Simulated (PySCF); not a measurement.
# How long does TPSSh take for YbH8O4?

YbH8O4 has 13 atoms, and is taken here with a charge of +3 and with spin multiplicity 1. A run at the TPSSh level (129 basis functions) took 16 s in PySCF, on 2 threads of an Arm Neoverse V1, building on an earlier run. Every run below took under a minute.

Neighbour distances: Yb–O 2.23 Å, O–H 0.99 Å. Single points with forces, computed with PySCF 2.14.0. Settings: Yb lcecp-1-SVP with ECP59, O def2-SVP, H def2-SVP (129 functions); density fitting; 13 f electrons in the core, outside the multiplicity; started from an earlier run. Each one ran with 2 threads of an Arm Neoverse V1.

| Method | Energy (hartree) | HOMO–LUMO gap (eV) | Wall time |
| --- | --- | --- | --- |
| BLYP | −343.82474 | 6.65 | 9.8 s |
| M06-L | −343.89380 | 7.56 | 16 s |
| HF | −341.98039 | 18.04 | 4.3 s |
| TPSSh | −343.90230 | 8.17 | 16 s |

No ratio to BLYP is drawn for M06-L or TPSSh, because of a start from an earlier run.

The TPSSh run was launched with `OMP_NUM_THREADS=2 python run.py`.

Times are wall-clock times, each measured once on a host shared with other jobs, which makes it rough. Results belong to these settings; their convergence is not shown here.
